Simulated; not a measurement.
# The cost of calculations on H3TeO

H3TeO has 5 atoms, and is taken here with a charge of +1 and with spin multiplicity 1. A run at the CCSD(T)/def2-TZVPP level (123 basis functions) needed 9.5 s, on 2 threads of an AMD EPYC 7B13 (Zen 3). Every run below took under ten seconds.

Neighbour distances: Te–O 2.11 Å, Te–H 1.66 Å, O–H 0.97 Å. Single points, run with an electronic-structure code. Settings: def2-TZVPP (123 functions); core potential. Hardware for each run: 2 threads of an AMD EPYC 7B13 (Zen 3).

| Method | Energy (hartree) | Correlation energy (hartree) | HOMO–LUMO gap (eV) | Wall time | Notes |
| --- | --- | --- | --- | --- | --- |
| PBE-D4 | −344.68530 | – | – | 0.85 s |  |
| r²SCAN-D4 | −344.83572 | – | – | 1.5 s |  |
| B3LYP-D4 | −344.86933 | – | – | 0.90 s |  |
| PBE0-D4 | −344.70206 | – | 3.57 | 0.85 s |  |
| ωB97M-V | −344.71526 | – | – | 2.9 s |  |
| CCSD(T) | −344.06586 | −0.70908 | – | 9.5 s | 5 frozen orbitals |

With matching settings and hardware, ωB97M-V took about 2.0 times as long as r²SCAN-D4, and CCSD(T) about 6.5 times. No ratio to r²SCAN-D4 is drawn for B3LYP-D4 or PBE0-D4, because of a very short run.

The CCSD(T) run was launched with `dft run in.yaml --threads 2 --pin off --events-out ev --progress --plain --max-ram 4352MiB`.

Times are wall-clock times, each measured once on a shared host, where other jobs can slow it. The times of the program are those of a development build of December 2026. Unless noted, its times include a search for a lower state from other starts. Results belong to these settings; their convergence is not shown here.
